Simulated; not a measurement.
# What PBE and r²SCAN cost for Lu2S3

The system is a crystal of composition Lu2S3. A relaxation of cell and atoms at the r²SCAN level (10 atoms, 6×6×6 k mesh) took 13 min, on 1 thread of an Arm Neoverse N1.

Starting cell: 10 atoms, space group R-3c, edges of 7.172 Å, angles of 55.7°, 23.48 Å³ per atom. Relaxations of cell and atoms, computed with an electronic-structure code. Settings: a 6×6×6 k mesh; no spin polarisation. Each run used 1 thread of an Arm Neoverse N1.

| Method | Basis | Relaxed volume (Å³/atom) | Gap (eV) | Wall time |
| --- | --- | --- | --- | --- |
| PBE | PAW, 420 eV | 24.02 | 2.50 | 11 min |
| r²SCAN | PAW, 500 eV | 23.67 | 2.88 | 13 min |

No cost ratio is given, since the runs differ in settings.

The r²SCAN run was launched with `dft run input.yaml --threads 1 --pin off --max-ram 2560MiB --backend cpu --events-out ev --progress --plain --runs-dir out`.

Each time is the wall time of a single run on a host shared with other jobs, which makes it rough. The program was a development build of December 2026, and later builds may differ in speed. Gaps are read on the k mesh, which can miss the band edges. The results hold for the settings shown, and need not be converged.
